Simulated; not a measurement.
# What PBE and CCSDT(Q) cost for TiH2O

TiH2O has 4 atoms, and is taken here with a charge of +1 and with spin multiplicity 6, which need not be its ground state. A run at the CCSDT(Q)/def2-SVP level (55 basis functions) finished in 6.9 min, on 1 thread of an Arm Neoverse V2. Every run below took under ten minutes.

Neighbour distances: Ti–O 2.23 Å, Ti–H 2.32 Å, O–H 0.98 Å. Single points, run with an electronic-structure code. Settings: def2-SVP (55 functions). Each run used 1 thread of an Arm Neoverse V2.

| Method | Energy (hartree) | Correlation energy (hartree) | Wall time | Notes |
| --- | --- | --- | --- | --- |
| LDA | −922.57167 | – | 18 s | unrestricted |
| PBE | −924.90450 | – | 46 s | unrestricted |
| B97M-V | −924.98731 | – | 2.7 min | unrestricted |
| r²SCAN | −925.16070 | – | 2.7 min | unrestricted; also forces |
| HF | −923.93507 | – | 9.0 s | unrestricted |
| B3LYP | −925.24021 | – | 12 s | unrestricted |
| PBE0 | −924.94796 | – | 22 s | unrestricted; also forces |
| ωB97M-V | −925.13638 | – | 3.5 min | unrestricted; also forces |
| B2PLYP | −924.90647 | – | 30 s | 10 frozen orbitals; unrestricted |
| MP2 | −924.23957 | −0.31105 | 19 s | 6 frozen orbitals; restricted open-shell |
| RPA@PBE | −924.25663 | −0.34162 | 42 s | 10 frozen orbitals; unrestricted |
| CCSD(T) | −924.12170 | −0.19318 | 2.7 min | 10 frozen orbitals; restricted open-shell; also forces |
| CCSDT(Q) | −924.12485 | −0.18978 | 6.9 min | 10 frozen orbitals; unrestricted |

No ratio to PBE is drawn for the higher levels, because of different settings or searches for a lower state.

The CCSDT(Q) run was launched with `dft run in.yaml --threads 1 --pin off --events-out ev --progress --plain --max-ram 2393MiB`.

Times are wall-clock times, each measured once on a host shared with other jobs, which makes it rough. The times of the program are those of a development build of December 2026. Unless noted, its times include a search for a lower state from other starts. Results belong to these settings; their convergence is not shown here.
